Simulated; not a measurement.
# How long does r²SCANh take for AlGeH2OF?

AlGeH2OF (SMILES [F][GeH]1[O][AlH]1) has 6 atoms, and is taken here as neutral and with spin multiplicity 3, which need not be its ground state. A run at the r²SCANh-D3(BJ)/def2-SVP level (88 basis functions) finished in 32 s, on 2 threads of an Arm Neoverse N1. Every run below took under a minute.

Neighbour distances include: Al–Ge 2.33 Å, Ge–F 1.75 Å, Ge–O 1.86 Å, Al–O 1.70 Å. Single points with forces, run with an electronic-structure code. Each one ran with 2 threads of an Arm Neoverse N1.

| Method | Basis | Energy (hartree) | Dipole (D) | Wall time | Notes |
| --- | --- | --- | --- | --- | --- |
| BHLYP | cc-pVDZ (83 functions) | −2495.50741 | 2.29 | 10 s | unrestricted |
| r²SCANh-D3(BJ) | def2-SVP (88 functions) | −2495.03170 | 1.77 | 32 s | restricted open-shell |

No cost ratio is given, since the runs differ in settings.

The r²SCANh-D3(BJ)/def2-SVP run was launched with `dft run in.yaml --threads 2 --pin off --events-out ev --progress --plain --max-ram 4352MiB`.

Each time is the wall time of a single run on a shared host, where other jobs can slow it. The program was a development build of December 2026, and later builds may differ in speed. Unless noted, its times include a search for a lower state from other starts. Results belong to these settings; their convergence is not shown here.
